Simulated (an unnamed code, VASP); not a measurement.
Timings for TiC: PBE, HSE06 and more

The system is a crystal of composition TiC. A relaxation of cell and atoms at the HSE06 level (2 atoms, 6×6×6 k mesh) finished in 31 s in the unnamed code, on 2 threads of an Arm Neoverse V1.

Starting cell: 2 atoms, space group Fm-3m, edges of 3.063 Å, angles of 60°, 10.16 Å³ per atom. Relaxations of cell and atoms, run with the unnamed code. Settings: no spin polarisation.

Method     Basis        k mesh    Relaxed volume (Å³/atom)  Gap (eV)  Wall time  Hardware                    Notes
PBE-D4     PAW, 420 eV  11×11×11  9.98                      none      3.4 s      2 threads, Arm Neoverse V1
revPBE     PAW, 420 eV  11×11×11  10.31                     none      2.4 s      2 threads, Arm Neoverse V1
r²SCAN-D4  PAW, 500 eV  11×11×11  10.07                     none      5.8 s      2 threads, Arm Neoverse V1  also fields on a grid
HF         PAW, 420 eV  6×6×6     10.44                     –         34 s       2 threads, Arm Neoverse V2
HSE06      PAW, 420 eV  6×6×6     9.98                      none      31 s       2 threads, Arm Neoverse V1

No ratio to PBE-D4 is drawn for r²SCAN-D4 or HSE06, since the runs differ in settings.

The cell is the same as at the start above. Single points, computed with VASP 6.6.1. Settings: a 6×6×6 k mesh; no spin polarisation.

Method   Basis                      Gap (eV)  Pressure (GPa)
LDA      PAW (C, Ti_sv), 520 eV     none      −11.9
r²SCAN   PAW (C_h, Ti_sv), 1430 eV  none      0.4
r²SCAN0  PAW (C, Ti_sv), 520 eV     none      −4.9

The HSE06 run was launched with:
    dft run input.yaml --threads 2 --pin off --max-ram 5632MiB --backend cpu --events-out ev --progress --plain --runs-dir out

Times are wall-clock times, each measured once on a host shared with other jobs, which makes it rough. The times of the unnamed code are those of a development build of December 2026. The results hold for the settings shown, and need not be converged.
